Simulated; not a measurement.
# What PBE and PBE0 cost for C6H5F3OTi

C6H5F3OTi has 16 atoms, and is taken here with a charge of −1 and with spin multiplicity 2. A run at the PBE0-D4/def2-TZVP level (385 basis functions) finished in 3.3 min, on 4 threads of an Arm Neoverse V1. Every run below took under five minutes.

Neighbour distances include: Ti–F 1.76 Å, Ti–O 1.78 Å, C–O 1.36 Å, C–C 1.40 to 1.41 Å. Single points, computed with an electronic-structure code. Settings: def2-TZVP (385 functions); unrestricted; no search from other starts. Hardware for each run: 4 threads of an Arm Neoverse V1.

| Method | Energy (hartree) | Wall time | Notes |
| --- | --- | --- | --- |
| PBE-D4 | −1455.58640 | 20 s | started from an earlier run |
| PBE0-D4 | −1455.60250 | 3.3 min |  |
| r²SCAN0-D4 | −1456.01269 | 3.9 min | started from an earlier run |

No ratio to PBE-D4 is drawn for PBE0-D4 or r²SCAN0-D4, because of different settings or a start from an earlier run. The highest filled level lies above zero in at least one run, where the extra charge is then held only by the finite basis.

The PBE0-D4 run was launched with `dft run in.yaml --threads 4 --pin off --events-out ev --progress --plain --max-ram 6963MiB`.

Each time is the wall time of a single run on a host shared with other jobs, which makes it rough. The program was a development build of December 2026, and later builds may differ in speed. Results belong to these settings; their convergence is not shown here.
